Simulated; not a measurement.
# C4H7AlO at 8 levels of theory: results, times and hardware

C4H7AlO has 13 atoms, and is taken here as neutral and with spin multiplicity 1. A run at the CCSD(T)/def2-TZVPP level (295 basis functions) took 14 min, on 4 threads of an Arm Neoverse V1.

Neighbour distances include: Al–C 1.97 to 2.28 Å, C–O 1.34 to 1.46 Å, C–C 1.35 to 1.52 Å, Al–H 1.58 to 1.59 Å. Single points, run with an electronic-structure code. Hardware for each run: 4 threads of an Arm Neoverse V1.

| Method | Basis | Energy (hartree) | Correlation energy (hartree) | HOMO–LUMO gap (eV) | Dipole (D) | Wall time | Notes |
| --- | --- | --- | --- | --- | --- | --- | --- |
| PBE-D4 | def2-TZVPP (295 functions) | −473.91683 | – | 3.31 | 1.78 | 3.6 s | also forces |
| r²SCAN-D4 | def2-TZVPP (295 functions) | −474.17746 | – | 3.70 | 1.78 | 7.0 s | also forces |
| PBE0-D4 | def2-TZVPP (295 functions) | −473.95688 | – | 5.19 | – | 4.3 s |  |
| ωB97M-V | def2-TZVPP (295 functions) | −474.22005 | – | 8.98 | 1.65 | 16 s | also forces |
| ωB97X-V | def2-TZVPP (295 functions) | −474.22492 | – | 9.31 | – | 11 s |  |
| B2PLYP | def2-TZVPP (295 functions) | −474.02019 | – | – | – | 8.0 s | 10 frozen orbitals |
| MP2 | def2-QZVPP (565 functions) | −473.41846 | −1.03777 | – | – | 37 s | 10 frozen orbitals |
| CCSD(T) | def2-TZVPP (295 functions) | −473.42022 | −1.05693 | – | – | 14 min | 10 frozen orbitals |

At the same numerical settings on the same kind of machine, r²SCAN-D4/def2-TZVPP took about 2.0 times as long as PBE-D4/def2-TZVPP, and ωB97M-V/def2-TZVPP about 4.5 times. No ratio to PBE-D4/def2-TZVPP is drawn for the other higher levels, since the runs differ in settings.

The CCSD(T)/def2-TZVPP run was launched with `dft run in.yaml --threads 4 --pin off --events-out ev --progress --plain --max-ram 10444MiB`.

Times are wall-clock times, each measured once on a host shared with other jobs, which makes it rough. The program was a development build of December 2026, and later builds may differ in speed. Unless noted, its times include a search for a lower state from other starts. The results hold for the settings shown, and need not be converged.
